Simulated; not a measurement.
# What PBE and PBE0 cost for Cd2TeF2

Cd2TeF2 has 5 atoms, and is taken here as neutral and with spin multiplicity 3, which need not be its ground state. A run at the PBE0-D4/def2-TZVP level (192 basis functions) needed 8.5 s, on 4 threads of an Arm Neoverse V2. Every run below took under ten seconds.

Neighbour distances: Cd–Te 2.61 Å, Cd–Cd 3.55 Å, Cd–F 1.94 Å. Single points, computed with an electronic-structure code. Settings: def2-TZVP (192 functions); unrestricted; no search from other starts; core potential. Hardware for each run: 4 threads of an Arm Neoverse V2.
- PBE-D4 (started from an earlier run): 3.7 s; energy −803.16513 hartree
- r²SCAN-D4 (started from an earlier run): 9.5 s; energy −803.48059 hartree
- PBE0-D4: 8.5 s; energy −803.14661 hartree

No ratio to PBE-D4 is drawn for r²SCAN-D4 or PBE0-D4, because of different settings or a start from an earlier run.

The PBE0-D4 run was launched with `dft run in.yaml --threads 4 --pin off --events-out ev --progress --plain --max-ram 3916MiB`.

Times are wall-clock times, each measured once on a shared host, where other jobs can slow it. The times of the program are those of a development build of December 2026. Results belong to these settings; their convergence is not shown here.
